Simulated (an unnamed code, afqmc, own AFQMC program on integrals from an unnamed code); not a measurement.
# VNH3O2Cl: results and run times by method

VNH3O2Cl has 8 atoms, and is taken here as neutral and with spin multiplicity 3, which need not be its ground state. A run at the MP2/def2-QZVPP level (424 basis functions) needed 33 s in the unnamed code, on one NVIDIA H100 GPU and 1 thread of an AMD EPYC 7R13 (Zen 3).

Neighbour distances include: V–Cl 2.18 Å, V–O 1.74 to 1.76 Å, V–N 1.59 Å, O–H 0.96 to 0.97 Å. The geometry need not be a minimum. Single points, run with the unnamed code. Settings: unrestricted. Hardware for each run: one NVIDIA H100 GPU and 1 thread of an AMD EPYC 7R13 (Zen 3).

| Method | Basis | Energy (hartree) | Correlation energy (hartree) | Wall time | Notes |
| --- | --- | --- | --- | --- | --- |
| PBE | def2-TZVP (193 functions) | −1610.73577 | – | 12 s |  |
| r²SCAN | def2-TZVP (193 functions) | −1611.20474 | – | 8.5 s |  |
| B3LYP | def2-TZVP (193 functions) | −1611.37770 | – | 11 s |  |
| PBE0 | def2-TZVP (193 functions) | −1610.75284 | – | 13 s |  |
| ωB97M-V | def2-TZVP (193 functions) | −1611.17394 | – | 21 s |  |
| B2PLYP | def2-TZVP (193 functions) | −1610.80139 | – | 22 s | 17 frozen orbitals |
| MP2 | def2-TZVPP (241 functions) | −1609.45569 | −1.05229 | 16 s | 17 frozen orbitals |
| MP2 | def2-QZVPP (424 functions) | −1609.57630 | −1.13293 | 33 s | 17 frozen orbitals |

No ratio to PBE/def2-TZVP is drawn for the higher levels, because of different settings or searches for a lower state.

The geometry is the same as above. Single point, run with afqmc (an in-house AFQMC program). Settings: def2-SVP (106 functions); unrestricted; 32 correlated electrons; integrals made beforehand; AFQMC/CISD (phaseless, with the CISD trial state; statistical error 0.86 millihartree) on one NVIDIA H100 GPU and 2 threads of an AMD EPYC 7R13 (Zen 3). Result: energy −1608.72321 hartree.

The MP2/def2-QZVPP run was launched with `dft run in.yaml --threads 1 --pin off --events-out ev --progress --plain --max-ram 16896MiB --backend cuda --devices 0, --max-vram 18GiB`.

Times are wall-clock times, each measured once on a host shared with other jobs, which makes it rough. Other jobs may have used the GPU too. The times of the unnamed code are those of a development build of December 2026. Unless noted, its times include a search for a lower state from other starts. Results belong to these settings; their convergence is not shown here.
